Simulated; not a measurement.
# What r²SCAN and PBE0 cost for CH4MgNO

CH4MgNO has 8 atoms, and is taken here with a charge of −1 and with spin multiplicity 3, which need not be its ground state. A run at the PBE0/def2-TZVPD level (185 basis functions) finished in 23 s, on 2 threads of an Arm Neoverse V1. Every run below took under a minute.

Neighbour distances include: Mg–O 2.17 Å, Mg–N 2.20 Å, Mg–C 2.51 Å, C–O 1.26 Å. Single point, computed with an electronic-structure code. Settings: def2-TZVPD (185 functions); unrestricted. PBE0 took 23 s on 2 threads of an Arm Neoverse V1. Result: energy −370.25144 hartree.

Another geometry was used too. Neighbour distances include: Mg–O 1.97 Å, Mg–N 2.53 Å, Mg–C 2.34 Å, C–O 1.26 Å. Single point, computed with an electronic-structure code. Settings: def2-SVPD (116 functions); unrestricted; no search from other starts. r²SCAN-D4 took 5.4 s on 2 threads of an Arm Neoverse V1. Result: energy −370.14763 hartree.

The PBE0/def2-TZVPD run was launched with `dft run input.yaml --threads 2 --pin off --max-ram 4350MiB --events-out events.jsonl --progress --plain --runs-dir runs`.

Times are wall-clock times, each measured once on a host shared with other jobs, which makes it rough. The times of the program are those of a development build of December 2026. Unless noted, its times include a search for a lower state from other starts. The results hold for the settings shown, and need not be converged.
